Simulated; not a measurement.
# Timings for TiMoGe4: PBE and r²SCAN

The system is a crystal of composition TiMoGe4. A run at the r²SCAN level (6 atoms, 10×10×8 k mesh) needed 83 s, on 4 threads of an Arm Neoverse V2.

Cell: 6 atoms, space group Cmmm, edges of 4.832, 4.832 and 4.729 Å, angles of 90°, 90° and 121°, 15.77 Å³ per atom. Single points with forces and stress, computed with an electronic-structure code. Settings: no spin polarisation. Each run used 4 threads of an Arm Neoverse V2.

| Method | Basis | k mesh | Gap (eV) | Pressure (GPa) | Largest force (eV/Å) | Wall time | Notes |
| --- | --- | --- | --- | --- | --- | --- | --- |
| PBE | PAW, 420 eV | 4×4×4 | none | −0.1 | 0.060 | 1.7 s |  |
| r²SCAN | PAW, 500 eV | 10×10×8 | none | −3.1 | 0.031 | 83 s | also bands on a path, DOS, Bader charges, populations and fields on a grid |

No cost ratio is given, since the runs differ in settings.

The r²SCAN run was launched with `dft run input.yaml --threads 4 --pin off --max-ram 8192MiB --backend cpu --events-out ev --progress --plain --runs-dir out`.

Times are wall-clock times, each measured once on a host shared with other jobs, which makes it rough. The times of the program are those of a development build of December 2026. The results hold for the settings shown, and need not be converged.
